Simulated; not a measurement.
# The cost of calculations on C3H7In

C3H7In (SMILES C[CH](C)[In]) has 11 atoms, and is taken here as neutral and with spin multiplicity 1. A run at the CCSD(T)/def2-SVP level (103 basis functions) needed 8.4 s, on 2 threads of an Arm Neoverse V2. Every run below took under ten seconds.

Neighbour distances: In–C 2.29 Å, C–C 1.52 Å, C–H 1.10 to 1.11 Å. Single points, run with an electronic-structure code. Settings: core potential. Each one ran with 2 threads of an Arm Neoverse V2.
- MP2 (def2-TZVPP, 241 functions; 7 frozen orbitals): 4.8 s; energy −307.72453 hartree, correlation energy −0.80805 hartree
- CCSD(T) (def2-SVP, 103 functions; 7 frozen orbitals): 8.4 s; energy −307.36600 hartree, correlation energy −0.58070 hartree

No cost ratio is given, since the runs differ in settings.

Another geometry was used too. Neighbour distances: In–C 2.36 Å, C–C 1.54 Å, C–H 1.09 to 1.10 Å. Single point, computed with an electronic-structure code. Settings: def2-SVP (103 functions); no search from other starts; core potential. r²SCAN-D4 took 1.8 s on 2 threads of an Arm Neoverse V2. Result: energy −308.54938 hartree.

The CCSD(T)/def2-SVP run was launched with `dft run input.yaml --threads 2 --pin off --max-ram 4350MiB --events-out events.jsonl --progress --plain --runs-dir runs`.

Each time is the wall time of a single run on a shared host, where other jobs can slow it. The program was a development build of December 2026, and later builds may differ in speed. Unless noted, its times include a search for a lower state from other starts. Results belong to these settings; their convergence is not shown here.
